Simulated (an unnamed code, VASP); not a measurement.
How long does r²SCAN take for PtBi?

The system is a crystal of composition PtBi. A relaxation of cell and atoms at the r²SCAN level (2 atoms, 6×6×6 k mesh) needed 3.6 min in VASP, with 1 MPI rank on an Intel Xeon Platinum 8375C (Ice Lake).

Starting cell: 2 atoms, space group Pm-3m, edges of 3.098 Å, angles of 90°, 14.87 Å³ per atom. Relaxation of cell and atoms, run with the unnamed code. Settings: plane waves to 420 eV with PAW; a 6×6×6 k mesh; no spin polarisation; PBEsol. Result: relaxed volume 20.69 Å³/atom, no gap.

Starting cell: 2 atoms, space group Pm-3m, edges of 3.121 Å, angles of 90°, 15.20 Å³ per atom. Relaxation of cell and atoms, run with VASP 6.6.1. Settings: plane waves to 550 eV with PAW (Bi_d, Pt); a 6×6×6 k mesh; no spin polarisation. r²SCAN took 3.6 min with 1 MPI rank on an Intel Xeon Platinum 8375C (Ice Lake). Result: relaxed volume 21.27 Å³/atom, no gap.

The time of r²SCAN includes a first relaxation with PBE, which took 36 s.

Each step of the r²SCAN run was launched with:
    mpirun -np 1 vasp_std > vasp.out

Times are wall-clock times, each measured once on a host shared with other jobs, which makes it rough. The unnamed code was a development build of December 2026. The results hold for the settings shown, and need not be converged.
